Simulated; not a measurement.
How long does CCSD(T) take for C2H4Al2F?

C2H4Al2F has 9 atoms, and is taken here as neutral and with spin multiplicity 2. A run at the CCSD(T)/def2-SVP level (98 basis functions) finished in 18 s, on 2 threads of an Arm Neoverse V1. Every run below took under a minute.

Neighbour distances include: Al–F 1.78 to 1.92 Å, Al–C 1.95 to 2.01 Å, C–C 1.36 Å, Al–H 1.59 Å. Single points, run with an electronic-structure code. Settings: unrestricted. Each one ran with 2 threads of an Arm Neoverse V1.

Method   Basis                       Energy (hartree)  Correlation energy (hartree)  Dipole (D)  Wall time  Notes
PBE0     def2-TZVPD (236 functions)  −662.99854        –                             3.72        17 s       also forces
MP2      def2-TZVPP (233 functions)  −662.16004        −0.70021                      –           13 s       13 frozen orbitals
CCSD(T)  def2-SVP (98 functions)     −661.69383        −0.61300                      –           18 s       13 frozen orbitals

No ratio to PBE0/def2-TZVPD is drawn for MP2/def2-TZVPP or CCSD(T)/def2-SVP, since the runs differ in settings.

The CCSD(T)/def2-SVP run was launched with:
    dft run input.yaml --threads 2 --pin off --max-ram 4350MiB --events-out events.jsonl --progress --plain --runs-dir runs

Times are wall-clock times, each measured once on a shared host, where other jobs can slow it. The program was a development build of December 2026, and later builds may differ in speed. Unless noted, its times include a search for a lower state from other starts. The results hold for the settings shown, and need not be converged.
